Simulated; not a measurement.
# What PBE and CCSDT(Q) cost for CHGeP

CHGeP has 4 atoms, and is taken here as neutral and with spin multiplicity 3, which need not be its ground state. A run at the CCSDT(Q)/cc-pVDZ level (64 basis functions) needed 10 s, on one NVIDIA H100 GPU and 2 threads of an AMD EPYC 7R13 (Zen 3).

Neighbour distances: Ge–C 1.78 Å, C–P 1.64 Å, P–H 1.44 Å. Single points, run with an electronic-structure code. Settings: cc-pVDZ (64 functions); unrestricted.

| Method | Energy (hartree) | Correlation energy (hartree) | Wall time | Hardware | Notes |
| --- | --- | --- | --- | --- | --- |
| PBE | −2456.39142 | – | 2.4 s | 1 thread, AMD EPYC 7R13 (Zen 3) |  |
| revPBE | −2456.68274 | – | 2.2 s | 1 thread, AMD EPYC 7R13 (Zen 3) |  |
| r²SCAN | −2456.85093 | – | 3.7 s | 1 thread, AMD EPYC 7R13 (Zen 3) |  |
| HF | −2454.41719 | – | 4.5 s | 1 thread, AMD EPYC 7R13 (Zen 3) |  |
| B3LYP | −2456.97333 | – | 2.8 s | 1 thread, AMD EPYC 7R13 (Zen 3) |  |
| PBE0 | −2456.46838 | – | 2.8 s | 1 thread, AMD EPYC 7R13 (Zen 3) |  |
| ωB97M-V | −2456.75600 | – | 12 s | 1 thread, AMD EPYC 7R13 (Zen 3) |  |
| B2PLYP | −2456.31585 | – | 4.3 s | 1 thread, AMD EPYC 7R13 (Zen 3) | 20 frozen orbitals |
| RPA@PBE | −2454.88548 | −0.51634 | 3.9 s | 1 thread, AMD EPYC 7R13 (Zen 3) | 20 frozen orbitals |
| CCSD(T) | −2454.75084 | −0.33365 | 18 s | 1 thread, AMD EPYC 7R13 (Zen 3) | 20 frozen orbitals |
| CCSDT(Q) | −2454.75473 | −0.33753 | 10 s | 1 × NVIDIA H100 + 2 threads, AMD EPYC 7R13 (Zen 3) | 20 frozen orbitals |

No ratio to PBE is drawn for the higher levels, because of different hardware or searches for a lower state. ⟨S²⟩ of the unrestricted determinant reaches 2.18, against 2.00 for a pure spin state. CCSDT(Q) lies 3.89 millihartree below CCSD(T). The T1 diagnostic reaches 0.053, so coupled cluster is less dependable here than usual.

The CCSDT(Q) run was launched with `dft run in.yaml --threads 2 --pin off --events-out ev --progress --plain --max-ram 24576MiB --backend cuda --devices 0, --max-vram 18GiB`.

Each time is the wall time of a single run on a shared host, where other jobs can slow it. Other jobs may have used the GPU too. The program was a development build of December 2026, and later builds may differ in speed. Unless noted, its times include a search for a lower state from other starts. The results hold for the settings shown, and need not be converged.
